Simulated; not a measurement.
# The cost of calculations on CHBO

CHBO has 4 atoms, and is taken here as neutral and with spin multiplicity 1. A run at the CCSD(T)/def2-TZVPP level (107 basis functions) needed 2.9 s, on 2 threads of an Arm Neoverse V2.

Neighbour distances: C–O 1.35 Å, B–O 1.37 Å, B–C 1.52 Å, B–H 1.18 Å. Single points, computed with an electronic-structure code. Settings: def2-TZVPP (107 functions). Each one ran with 2 threads of an Arm Neoverse V2.
- PBE-D4: 0.55 s; energy −138.54273 hartree
- r²SCAN-D4: 1.1 s; energy −138.63007 hartree
- B3LYP-D4: 0.75 s; energy −138.71833 hartree
- PBE0-D4: 0.65 s; energy −138.54526 hartree, HOMO–LUMO gap 4.46 eV
- ωB97M-V: 2.0 s; energy −138.67226 hartree
- CCSD(T) (3 frozen orbitals): 2.9 s; energy −138.43083 hartree, correlation energy −0.49082 hartree

On like hardware and at like settings, ωB97M-V took about 1.7 times as long as r²SCAN-D4, and CCSD(T) about 2.5 times. No ratio to r²SCAN-D4 is drawn for B3LYP-D4 or PBE0-D4, because of a very short run.

The CCSD(T) run was launched with `dft run in.yaml --threads 2 --pin off --events-out ev --progress --plain --max-ram 4352MiB`.

Each time is the wall time of a single run on a shared host, where other jobs can slow it. The times of the program are those of a development build of December 2026. Unless noted, its times include a search for a lower state from other starts. Results belong to these settings; their convergence is not shown here.
